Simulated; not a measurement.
What r²SCAN and CCSD(T) cost for C7H6S2

C7H6S2 (SMILES C=Cc1cc(=S)ccs1) has 15 atoms, and is taken here as neutral and with spin multiplicity 1. A run at the CCSD(T)/def2-SVP level (164 basis functions) took 69 s, on 4 threads of an Arm Neoverse V1. Every run below took under five minutes.

Neighbour distances: C–S 1.67 to 1.75 Å, C–C 1.34 to 1.46 Å, C–H 1.09 to 1.10 Å. Single points, run with an electronic-structure code. Hardware for each run: 4 threads of an Arm Neoverse V1.

Method   Basis                       Energy (hartree)  Correlation energy (hartree)  Wall time  Notes
MP2      def2-TZVPP (385 functions)  −1065.13866       −1.44656                      22 s       17 frozen orbitals
CCSD(T)  def2-SVP (164 functions)    −1064.40710       −1.28906                      69 s       17 frozen orbitals

No ratio is drawn from the two times, since the runs differ in settings.

Another geometry was used too. Neighbour distances: C–S 1.66 to 1.75 Å, C–C 1.33 to 1.45 Å, C–H 1.08 Å. Single point, run with an electronic-structure code. Settings: def2-SVP (164 functions); no search from other starts. r²SCAN-D4 took 2.9 s on 4 threads of an Arm Neoverse V1. Result: energy −1066.03795 hartree.

The CCSD(T)/def2-SVP run was launched with:
    dft run input.yaml --threads 4 --pin off --max-ram 7830MiB --events-out events.jsonl --progress --plain --runs-dir runs

Each time is the wall time of a single run on a shared host, where other jobs can slow it. The times of the program are those of a development build of December 2026. Unless noted, its times include a search for a lower state from other starts. Results belong to these settings; their convergence is not shown here.
